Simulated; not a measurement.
Timings for C5H7ClF2: HF and r²SCAN

C5H7ClF2 (SMILES FCC1(Cl)CC(F)C1) has 15 atoms, and is taken here as neutral and with spin multiplicity 1. A run at the r²SCAN-D4/def2-SVP level (151 basis functions) took 2.3 s, on 4 threads of an Arm Neoverse V1. Every run below took under ten seconds.

Neighbour distances: C–Cl 1.79 Å, C–F 1.37 Å, C–C 1.52 to 1.54 Å, C–H 1.09 to 1.10 Å. Single points, run with an electronic-structure code. Hardware for each run: 4 threads of an Arm Neoverse V1.

Method     Basis                     Energy (hartree)  Wall time  Notes
r²SCAN-D4  def2-SVP (151 functions)  −853.92719        2.3 s      no search from other starts
HF         STO-3G (51 functions)     −841.75469        0.24 s

No cost ratio is given, since the runs differ in settings.

The r²SCAN-D4/def2-SVP run was launched with:
    dft run input.yaml --threads 4 --pin off --max-ram 7830MiB --events-out events.jsonl --progress --plain --runs-dir runs

Times are wall-clock times, each measured once on a host shared with other jobs, which makes it rough. The times of the program are those of a development build of December 2026. Unless noted, its times include a search for a lower state from other starts. Results belong to these settings; their convergence is not shown here.
